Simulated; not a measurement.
# Timings for Pb3S8: PBE, PBE0 and more

Pb3S8 has 11 atoms, and is taken here as neutral and with spin multiplicity 1. A run at the PBE0-D4/def2-TZVP level (446 basis functions) took 2.0 min, on 4 threads of an Intel Xeon at 2.5 GHz. Every run below took under five minutes.

Neighbour distances: Pb–S 2.53 to 2.97 Å, S–S 2.07 to 2.15 Å. Single points, computed with an electronic-structure code. Settings: def2-TZVP (446 functions); no search from other starts; core potential. Each run used 4 threads of an Intel Xeon at 2.5 GHz.
- PBE-D4 (started from an earlier run; also forces): 50 s; energy −3763.40243 hartree, HOMO–LUMO gap 1.82 eV, dipole 2.75 D
- r²SCAN-D4 (started from an earlier run): 83 s; energy −3764.66724 hartree, HOMO–LUMO gap 2.12 eV
- PBE0-D4: 2.0 min; energy −3763.51791 hartree, HOMO–LUMO gap 3.52 eV

No ratio to PBE-D4 is drawn for r²SCAN-D4 or PBE0-D4, since the runs differ in settings.

The PBE0-D4 run was launched with `dft run in.yaml --threads 4 --pin off --events-out ev --progress --plain --max-ram 6963MiB`.

Times are wall-clock times, each measured once on a shared host, where other jobs can slow it. The program was a development build of December 2026, and later builds may differ in speed. Results belong to these settings; their convergence is not shown here.
